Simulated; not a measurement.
# CH4ISi: results and run times by method

CH4ISi (SMILES C[SiH]I) has 7 atoms, and is taken here as neutral and with spin multiplicity 4, which need not be its ground state. A run at the CCSD(T)/def2-SVP level (78 basis functions) finished in 85 s, on 1 thread of an Arm Neoverse V2. Every run below took under ten minutes.

Neighbour distances: Si–I 2.45 Å, Si–C 1.87 Å, Si–H 1.49 Å, C–H 1.09 Å. Single points, run with an electronic-structure code. Settings: def2-SVP (78 functions); unrestricted; core potential. Each one ran with 1 thread of an Arm Neoverse V2.

| Method | Energy (hartree) | Correlation energy (hartree) | Wall time | Notes |
| --- | --- | --- | --- | --- |
| BLYP | −627.28665 | – | 13 s |  |
| PBE | −627.16093 | – | 13 s |  |
| r²SCAN | −627.44644 | – | 36 s |  |
| HF | −625.46720 | – | 8.7 s |  |
| B3LYP | −627.49052 | – | 28 s |  |
| PBE0 | −627.22112 | – | 28 s |  |
| ωB97M-V | −627.29464 | – | 4.9 min |  |
| PBE-QIDH | −626.81307 | – | 36 s | 10 frozen orbitals |
| MP2 | −625.80030 | −0.33310 | 11 s | 10 frozen orbitals |
| RPA@PBE | −626.03503 | −0.61214 | 23 s | 10 frozen orbitals |
| CCSD(T) | −625.85292 | −0.38572 | 85 s | 10 frozen orbitals |

No ratio to PBE is drawn for the higher levels, because of different settings or searches for a lower state. MP2 gives 86 % of the correlation energy of CCSD(T).

The CCSD(T) run was launched with `dft run run.yaml --threads 1 --pin off --max-ram 2610MiB --events-out events.jsonl --progress --plain --runs-dir runs`.

Times are wall-clock times, each measured once on a shared host, where other jobs can slow it. The program was a development build of December 2026, and later builds may differ in speed. Unless noted, its times include a search for a lower state from other starts. Results belong to these settings; their convergence is not shown here.
